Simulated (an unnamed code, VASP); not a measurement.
# How long does r²SCAN take for IrC?

The system is a crystal of composition IrC. A relaxation of cell and atoms at the r²SCAN level (2 atoms, 16×16×16 k mesh) needed 38 s in the unnamed code, on 1 thread of an Intel Xeon at 2.5 GHz (Skylake/Cascade Lake).

Starting cell: 2 atoms, space group Fm-3m, edges of 3.097 Å, angles of 60°, 10.50 Å³ per atom. Relaxation of cell and atoms, computed with the unnamed code. Further output: fields on a grid. Settings: plane waves to 500 eV with PAW; a 16×16×16 k mesh; no spin polarisation. r²SCAN took 38 s on 1 thread of an Intel Xeon at 2.5 GHz (Skylake/Cascade Lake). Result: relaxed volume 10.50 Å³/atom, no gap.

Starting cell: 2 atoms, space group Fm-3m, edges of 3.047 Å, angles of 60°, 10.00 Å³ per atom. Relaxation of cell and atoms, run with VASP 6.6.1. Settings: plane waves to 600 eV with PAW (C, Ir); a 16×16×16 k mesh; no spin polarisation. PBE result: relaxed volume 10.67 Å³/atom, no gap.

The r²SCAN run was launched with `dft run input.yaml --threads 1 --pin off --max-ram 2560MiB --backend cpu --events-out ev --progress --plain --runs-dir out`.

Times are wall-clock times, each measured once on a shared host, where other jobs can slow it. The times of the unnamed code are those of a development build of December 2026. Results belong to these settings; their convergence is not shown here.
